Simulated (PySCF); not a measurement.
# What BP86 and TPSS cost for LuPH3

LuPH3 has 5 atoms, and is taken here with a charge of +3 and with spin multiplicity 1. A run at the TPSS level (114 basis functions) took 8.4 s in PySCF, on 2 threads of an Arm Neoverse V2, building on an earlier run. Every run below took under ten seconds.

Neighbour distances: Lu–P 2.85 Å, P–H 1.43 Å. Single points with forces, run with PySCF 2.14.0. Settings: Lu def2-SVP with ECP28, P def2-SVP, H def2-SVP (114 functions); density fitting; started from an earlier run. Hardware for each run: 2 threads of an Arm Neoverse V2.
- BP86: 5.9 s; energy −1578.51529 hartree, HOMO–LUMO gap 3.05 eV
- TPSS: 8.4 s; energy −1577.90113 hartree, HOMO–LUMO gap 3.16 eV

No ratio is drawn from the two times, because of a start from an earlier run.

The TPSS run was launched with `OMP_NUM_THREADS=2 python run.py`.

Each time is the wall time of a single run on a shared host, where other jobs can slow it. Results belong to these settings; their convergence is not shown here.
